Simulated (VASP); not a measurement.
# SiBi2Te5: results and run times by method

The system is a crystal of composition SiBi2Te5. A run at the r²SCAN level (8 atoms, 12×12×2 k mesh) took 21 min in VASP, with 1 MPI rank on an AMD EPYC (Zen 5).

Cell: 8 atoms, space group P3m1, edges of 4.194, 4.194 and 16.369 Å, angles of 90°, 90° and 120°, 31.17 Å³ per atom. Single points with forces and stress, computed with VASP 6.6.1. Settings: a 12×12×2 k mesh; no spin polarisation.

| Method | Basis | Gap (eV) | Pressure (GPa) | Largest force (eV/Å) | Wall time | Hardware | Notes |
| --- | --- | --- | --- | --- | --- | --- | --- |
| PBE | PAW (Bi_d, Si, Te), 520 eV | none | 0.0 | 0.009 | 6.7 min | 1 MPI rank, Intel Xeon Platinum 8488C (Sapphire Rapids) | also fields on a grid |
| r²SCAN | PAW (Bi_d, Si, Te), 550 eV | none | −0.6 | 0.213 | 21 min | 1 MPI rank, AMD EPYC (Zen 5) |  |

No cost ratio is given, since the runs differ in hardware and settings. The time of r²SCAN includes a first step with PBE, which took 5.1 min.

Each step of the r²SCAN run was launched with `mpirun -np 1 vasp_std > vasp.out`.

Times are wall-clock times, each measured once on a shared host, where other jobs can slow it. The results hold for the settings shown, and need not be converged.
